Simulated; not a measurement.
# TlPS3: results and run times by method

The system is a crystal of composition TlPS3. A relaxation of the atoms at the r²SCAN level (10 atoms, 4×4×4 k mesh) needed 3.2 min, on 2 threads of an Arm Neoverse N1, building on an earlier run. Every run below took under five minutes.

Starting cell: 10 atoms, space group Immm, edges of 6.945 Å, angles of 110.1°, 120.3° and 98.7°, 24.88 Å³ per atom. Relaxation of the atoms, run with an electronic-structure code. Further output: DOS, Bader charges, populations and fields on a grid. Settings: plane waves to 500 eV with PAW; a 4×4×4 k mesh; no spin polarisation; started from an earlier run. r²SCAN took 3.2 min on 2 threads of an Arm Neoverse N1. Result: gap 1.99 eV.

Starting cell: 10 atoms, space group Immm, edges of 7.177 Å, angles of 120.3°, 108.3° and 100.4°, 27.57 Å³ per atom. Relaxation of cell and atoms, run with an electronic-structure code. Settings: plane waves to 420 eV with PAW; a 6×6×6 k mesh; no spin polarisation. PBE took 2.6 min on 1 thread of an Arm Neoverse V1. Result: relaxed volume 27.57 Å³/atom, gap 1.72 eV.

The r²SCAN run was launched with `dft run input.yaml --threads 2 --pin off --max-ram 3584MiB --backend cpu --events-out ev --progress --plain --runs-dir out`.

Each time is the wall time of a single run on a shared host, where other jobs can slow it. The times of the program are those of a development build of December 2026. Gaps are read on the k mesh, which can miss the band edges. The results hold for the settings shown, and need not be converged.
